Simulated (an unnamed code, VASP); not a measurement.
# The cost of calculations on AlN

The system is a periodic cell of composition AlN. A run at the HSE06 level (96 atoms, 1×1×1 k mesh) needed 22 s in the unnamed code, on one NVIDIA GB300 GPU and 8 threads of an Arm Neoverse V2.

Cell: 96 atoms, space group P6_3mc, edges of 9.341, 10.787 and 9.967 Å, angles of 90°, 10.46 Å³ per atom. Single points with forces and populations, run with the unnamed code. Settings: no spin polarisation.

| Method | Basis | k mesh | Gap (eV) | Largest force (eV/Å) | Wall time | Hardware | Notes |
| --- | --- | --- | --- | --- | --- | --- | --- |
| PBEsol | PAW, 420 eV | 2×2×2 shifted | 5.06 | 0.001 | 3.5 s | 1 × NVIDIA H100 + 2 threads, AMD EPYC 7R13 (Zen 3) | also stress |
| r²SCAN | PAW, 500 eV | 1×1×1 | 4.81 | 0.047 | 4.4 s | 1 × NVIDIA GB300 + 8 threads, Arm Neoverse V2 | also analysis of states |
| HSE06 | PAW, 420 eV | 1×1×1 | 5.55 | 0.051 | 22 s | 1 × NVIDIA GB300 + 8 threads, Arm Neoverse V2 | also analysis of states |

No ratio to PBEsol is drawn for r²SCAN or HSE06, since the runs differ in hardware and settings.

The cell is the same as above. Single points with forces and stress, run with VASP 6.6.1. Settings: plane waves to 520 eV with PAW (Al, N); no spin polarisation.

| Method | k mesh | Gap (eV) | Pressure (GPa) | Largest force (eV/Å) | Hardware | Notes |
| --- | --- | --- | --- | --- | --- | --- |
| PBEsol | 1×1×1 | 4.10 | −0.1 | 0.058 | 1 MPI rank, Intel Xeon Platinum 8488C (Sapphire Rapids) |  |
| r²SCAN | 1×1×1 | 4.85 | −1.6 | 0.047 | 1 MPI rank, AMD EPYC 7R43 (Zen 3) | also fields on a grid |
| HSE06 | 1×1×1 shifted | 6.55 | −2.0 | 0.008 | 1 × NVIDIA H100 + 4 MPI ranks, AMD EPYC 7R13 (Zen 3) | PRECFOCK = Fast; symmetry off; also fields on a grid |

From PBEsol to r²SCAN the gap goes from 4.10 to 4.85 eV. r²SCAN and HSE06 include a first step with PBE.

Each step of the HSE06 (VASP) run was launched with `mpirun -np 4 vasp_std > vasp.out`.

Each time is the wall time of a single run on a shared host, where other jobs can slow it. Other jobs may have used the GPU too. The unnamed code was a development build of December 2026, and later builds may differ in speed. Gaps are read on the k mesh, which can miss the band edges. Results belong to these settings; their convergence is not shown here.
